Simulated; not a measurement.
# Timings for C3H2Be: HF and r²SCAN

C3H2Be has 6 atoms, and is taken here as neutral and with spin multiplicity 1. A run at the r²SCAN-D4/def2-SVP level (61 basis functions) took 2.8 s, on 1 thread of an Intel Xeon at 2.5 GHz (Skylake/Cascade Lake).

Neighbour distances: C–C 1.32 to 1.45 Å, Be–C 1.63 to 2.09 Å, C–H 1.07 to 1.09 Å. Single points, run with an electronic-structure code. Hardware for each run: 1 thread of an Intel Xeon at 2.5 GHz (Skylake/Cascade Lake).
- r²SCAN-D4 (def2-SVP, 61 functions; no search from other starts): 2.8 s; energy −129.87183 hartree
- HF (STO-3G, 22 functions): 0.49 s; energy −127.54341 hartree

No ratio is drawn from the two times, since the runs differ in settings.

The r²SCAN-D4/def2-SVP run was launched with `dft run input.yaml --threads 1 --pin off --max-ram 2610MiB --events-out events.jsonl --progress --plain --runs-dir runs`.

Times are wall-clock times, each measured once on a host shared with other jobs, which makes it rough. The times of the program are those of a development build of December 2026. Unless noted, its times include a search for a lower state from other starts. Results belong to these settings; their convergence is not shown here.
